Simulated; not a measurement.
# WIr3 at 2 levels of theory: results, times and hardware

The system is a crystal of composition WIr3. A relaxation of cell and atoms at the r²SCAN level (8 atoms, 9×9×8 k mesh) finished in 49 s, on 4 threads of an Intel Xeon Platinum 8488C (Sapphire Rapids). Every run below took under five minutes.

Starting cell: 8 atoms, space group P6_3/mmc, edges of 5.542, 5.542 and 4.433 Å, angles of 90°, 90° and 120°, 14.74 Å³ per atom. Relaxations of cell and atoms, run with an electronic-structure code. Settings: no spin polarisation.
- PBE (plane waves to 420 eV with PAW; 12×12×8 mesh; also fields on a grid): 2.2 min on 1 thread of an Intel Xeon Platinum 8488C (Sapphire Rapids); relaxed volume 14.73 Å³/atom, no gap
- r²SCAN (plane waves to 500 eV with PAW; 9×9×8 mesh): 49 s on 4 threads of an Intel Xeon Platinum 8488C (Sapphire Rapids); relaxed volume 14.44 Å³/atom, no gap

No ratio is drawn from the two times, since the runs differ in hardware and settings.

The r²SCAN run was launched with `dft run input.yaml --threads 4 --pin off --max-ram 8192MiB --backend cpu --events-out ev --progress --plain --runs-dir out`.

Each time is the wall time of a single run on a host shared with other jobs, which makes it rough. The program was a development build of December 2026, and later builds may differ in speed. Results belong to these settings; their convergence is not shown here.
